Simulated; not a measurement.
# How long does CCSD(T) take for P3?

P3 has 3 atoms, and is taken here as neutral and with spin multiplicity 2. A run at the CCSD(T)/def2-TZVPP level (126 basis functions) took 15 s, on 4 threads of an Intel Xeon at 2.5 GHz, building on an earlier run.

Neighbour distances: P–P 2.07 to 2.23 Å. Single points, run with an electronic-structure code. Settings: unrestricted; no search from other starts. Hardware for each run: 4 threads of an Intel Xeon at 2.5 GHz.

| Method | Basis | Energy (hartree) | Correlation energy (hartree) | Dipole (D) | Wall time | Notes |
| --- | --- | --- | --- | --- | --- | --- |
| PBE-D4 | def2-TZVP (111 functions) | −1023.61373 | – | 0.49 | 2.3 s | started from an earlier run; also forces |
| B97M-V | def2-TZVP (111 functions) | −1023.81053 | – | – | 6.5 s | started from an earlier run |
| r²SCAN-D4 | def2-TZVP (111 functions) | −1023.99530 | – | – | 6.0 s | started from an earlier run |
| HF | def2-TZVP (111 functions) | −1022.23383 | – | – | 2.9 s | started from an earlier run |
| B3LYP-D4 | 6-31G (39 functions) | −1023.92712 | – | – | 1.1 s |  |
| r²SCAN0-D4 | def2-TZVP (111 functions) | −1023.97769 | – | – | 6.5 s | started from an earlier run |
| ωB97M-V | def2-TZVP (111 functions) | −1024.00941 | – | – | 16 s | started from an earlier run |
| B2PLYP | def2-TZVP (111 functions) | −1023.69646 | – | – | 6.5 s | 15 frozen orbitals; started from an earlier run |
| MP2 | def2-TZVP (111 functions) | −1022.60967 | −0.37583 | – | 3.1 s | 15 frozen orbitals; started from an earlier run |
| RPA@PBE | def2-TZVP (111 functions) | −1022.86520 | −0.68038 | – | 3.0 s | 15 frozen orbitals; started from an earlier run |
| CCSD(T) | def2-TZVPP (126 functions) | −1022.68770 | −0.45367 | – | 15 s | 15 frozen orbitals; started from an earlier run |

No ratio to PBE-D4/def2-TZVP is drawn for the higher levels, since the runs differ in settings. ⟨S²⟩ of the unrestricted determinant reaches 1.13, against 0.75 for a pure spin state. The T1 diagnostic reaches 0.049, so coupled cluster is less dependable here than usual.

The CCSD(T)/def2-TZVPP run was launched with `dft run in.yaml --threads 4 --pin off --events-out ev --progress --plain --max-ram 3916MiB`.

Each time is the wall time of a single run on a host shared with other jobs, which makes it rough. The times of the program are those of a development build of December 2026. Results belong to these settings; their convergence is not shown here.
